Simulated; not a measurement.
# How long does r²SCAN take for InAlBBrF?

InAlBBrF has 5 atoms, and is taken here with a charge of +1 and with spin multiplicity 3, which need not be its ground state. A run at the r²SCAN-D4/def2-SVP level (104 basis functions) took 4.2 s, on 2 threads of an Arm Neoverse V1. Every run below took under ten seconds.

Neighbour distances: In–F 2.48 Å, Al–Br 2.26 Å, Al–B 1.95 Å, B–F 1.41 Å. Single points, run with an electronic-structure code. Settings: unrestricted. Hardware for each run: 2 threads of an Arm Neoverse V1.

| Method | Basis | Energy (hartree) | Wall time | Notes |
| --- | --- | --- | --- | --- |
| r²SCAN-D4 | def2-SVP (104 functions) | −3130.69232 | 4.2 s | no search from other starts; core potential |
| HF | STO-3G (64 functions) | −8588.82718 | 3.6 s |  |

No cost ratio is given, since the runs differ in settings.

The r²SCAN-D4/def2-SVP run was launched with `dft run input.yaml --threads 2 --pin off --max-ram 4350MiB --events-out events.jsonl --progress --plain --runs-dir runs`.

Each time is the wall time of a single run on a host shared with other jobs, which makes it rough. The times of the program are those of a development build of December 2026. Unless noted, its times include a search for a lower state from other starts. The results hold for the settings shown, and need not be converged.
